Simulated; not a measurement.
# What PBE and CCSD(T) cost for C2H4OSi

C2H4OSi (SMILES CC#[Si]O) has 8 atoms, and is taken here as neutral and with spin multiplicity 1. A run at the CCSD(T)/def2-TZVPP level (191 basis functions) took 55 s, on 2 threads of an Arm Neoverse V2.

Neighbour distances include: Si–O 1.65 Å, Si–C 1.68 Å, C–C 1.45 Å, O–H 0.96 Å. Single points, computed with an electronic-structure code. Settings: def2-TZVPP (191 functions). Hardware for each run: 2 threads of an Arm Neoverse V2.
- PBE-D4: 1.9 s; energy −442.98284 hartree
- r²SCAN-D4: 4.4 s; energy −443.19598 hartree
- B3LYP-D4: 2.8 s; energy −443.34006 hartree
- PBE0-D4: 2.9 s; energy −443.00699 hartree, HOMO–LUMO gap 2.96 eV
- ωB97M-V: 8.5 s; energy −443.22273 hartree
- CCSD(T) (8 frozen orbitals): 55 s; energy −442.56104 hartree, correlation energy −0.74080 hartree

With matching settings and hardware, r²SCAN-D4 took about 2.3 times as long as PBE-D4, ωB97M-V about 4.5 times and CCSD(T) about 29 times.

The CCSD(T) run was launched with `dft run in.yaml --threads 2 --pin off --events-out ev --progress --plain --max-ram 4352MiB`.

Each time is the wall time of a single run on a host shared with other jobs, which makes it rough. The program was a development build of December 2026, and later builds may differ in speed. Unless noted, its times include a search for a lower state from other starts. The results hold for the settings shown, and need not be converged.
